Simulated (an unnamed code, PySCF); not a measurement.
# How long does CAM-B3LYP take for C5H8?

C5H8 (SMILES CC1=C(C)C1) has 13 atoms, and is taken here as neutral and with spin multiplicity 1. A TDDFT calculation at the CAM-B3LYP/def2-SVPD level (164 basis functions) needed 21 s in PySCF, on 1 thread of an Intel Xeon Platinum 8488C (Sapphire Rapids).

Neighbour distances: C–C 1.30 to 1.51 Å, C–H 1.09 Å. Single points, computed with the unnamed code. Each one ran with 2 threads of an Intel Xeon 6975P-C (Granite Rapids).

| Method | Basis | Energy (hartree) | HOMO–LUMO gap (eV) | Notes |
| --- | --- | --- | --- | --- |
| r²SCAN-D4 | def2-SVP (110 functions) | −194.99856 | 5.62 | no search from other starts |
| HF | STO-3G (33 functions) | −191.58090 | – |  |

Another geometry was used too. Neighbour distances: C–C 1.30 to 1.50 Å, C–H 1.10 to 1.11 Å. TDDFT calculation with polarisability, run with PySCF 2.14.0 (with in-house routines). Settings: def2-SVPD (164 functions); density fitting; continuum solvent, tetrahydrofuran. CAM-B3LYP (6 singlets) took 21 s on 1 thread of an Intel Xeon Platinum 8488C (Sapphire Rapids). Result: lowest singlet excitation 6.16 eV, HOMO–LUMO gap 9.15 eV.

The r²SCAN-D4/def2-SVP run was launched with `dft run input.yaml --threads 2 --pin off --max-ram 5220MiB --events-out events.jsonl --progress --plain --runs-dir runs`.

Each time is the wall time of a single run on a shared host, where other jobs can slow it. The unnamed code was a development build of December 2026. The results hold for the settings shown, and need not be converged.
